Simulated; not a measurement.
What LDA and CCSD(T) cost for GaAsNH5

GaAsNH5 (SMILES [NH2][GaH][AsH2]) has 8 atoms, and is taken here as neutral and with spin multiplicity 1. A run at the CCSD(T)/def2-TZVPP level (197 basis functions) needed 19 s, on 4 threads of an Intel Xeon 6975P-C (Granite Rapids). Every run below took under a minute.

Neighbour distances include: Ga–As 2.42 Å, Ga–N 1.81 Å, As–H 1.52 Å, Ga–H 1.56 Å. Single points, run with an electronic-structure code. Hardware for each run: 4 threads of an Intel Xeon 6975P-C (Granite Rapids).

Method        Basis                       Energy (hartree)  Correlation energy (hartree)  HOMO–LUMO gap (eV)  Dipole (D)  Wall time  Notes
LDA           def2-TZVPP (197 functions)  −4211.74420       –                             4.41                –           0.50 s
revPBE-D4     def2-TZVPP (197 functions)  −4218.22264       –                             4.53                –           0.75 s
B97M-V        def2-TZVPP (197 functions)  −4217.75171       –                             4.84                –           2.5 s
r²SCAN-D4     def2-TZVPP (197 functions)  −4218.49406       –                             4.97                1.37        1.6 s      also forces
CAM-B3LYP-D4  def2-TZVPP (197 functions)  −4218.76310       –                             8.47                –           1.5 s
HSE06-D4      def2-TZVPP (197 functions)  −4217.95408       –                             5.58                –           1.4 s
PBE0-D4       def2-TZVPP (197 functions)  −4217.95647       –                             6.33                –           1.2 s
PBE-QIDH      def2-TZVPP (197 functions)  −4217.28541       –                             –                   –           2.0 s      19 frozen orbitals
MP2           def2-QZVPP (385 functions)  −4216.22325       −1.27141                      –                   –           8.5 s      19 frozen orbitals
RPA@PBE       def2-TZVPP (197 functions)  −4215.94595       −1.14659                      –                   –           2.1 s      19 frozen orbitals
CCSD(T)       def2-TZVPP (197 functions)  −4215.63480       −0.77163                      –                   –           19 s       19 frozen orbitals

On like hardware and at like settings, PBE-QIDH/def2-TZVPP took about 0.84 times as long as B97M-V/def2-TZVPP, RPA@PBE/def2-TZVPP about 0.86 times and CCSD(T)/def2-TZVPP about 7.6 times. A ratio under one can come from fewer iterations or a quieter host. No ratio to B97M-V/def2-TZVPP is drawn for MP2/def2-QZVPP, since the runs differ in settings.

The CCSD(T)/def2-TZVPP run was launched with:
    dft run in.yaml --threads 4 --pin off --events-out ev --progress --plain --max-ram 10444MiB

Each time is the wall time of a single run on a host shared with other jobs, which makes it rough. The times of the program are those of a development build of December 2026. Unless noted, its times include a search for a lower state from other starts. The results hold for the settings shown, and need not be converged.
